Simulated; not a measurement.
# Timings for AlSnSiH4F: HF and r²SCAN

AlSnSiH4F has 8 atoms, and is taken here as neutral and with spin multiplicity 1. A run at the r²SCAN-D4/def2-SVP level (96 basis functions) took 1.5 s, on 1 thread of an Intel Xeon 6975P-C (Granite Rapids).

Neighbour distances include: Sn–Si 2.64 Å, Al–Si 2.50 Å, Al–F 1.65 Å, Sn–H 1.83 Å. Single points, run with an electronic-structure code. Each run used 1 thread of an Intel Xeon 6975P-C (Granite Rapids).
- r²SCAN-D4 (def2-SVP, 96 functions; no search from other starts; core potential): 1.5 s; energy −848.19973 hartree, HOMO–LUMO gap 1.31 eV
- HF (STO-3G, 54 functions): 0.58 s; energy −6588.18986 hartree

No ratio is drawn from the two times, since the runs differ in settings.

The r²SCAN-D4/def2-SVP run was launched with `dft run input.yaml --threads 1 --pin off --max-ram 2610MiB --events-out events.jsonl --progress --plain --runs-dir runs`.

Each time is the wall time of a single run on a host shared with other jobs, which makes it rough. The program was a development build of December 2026, and later builds may differ in speed. Unless noted, its times include a search for a lower state from other starts. The results hold for the settings shown, and need not be converged.
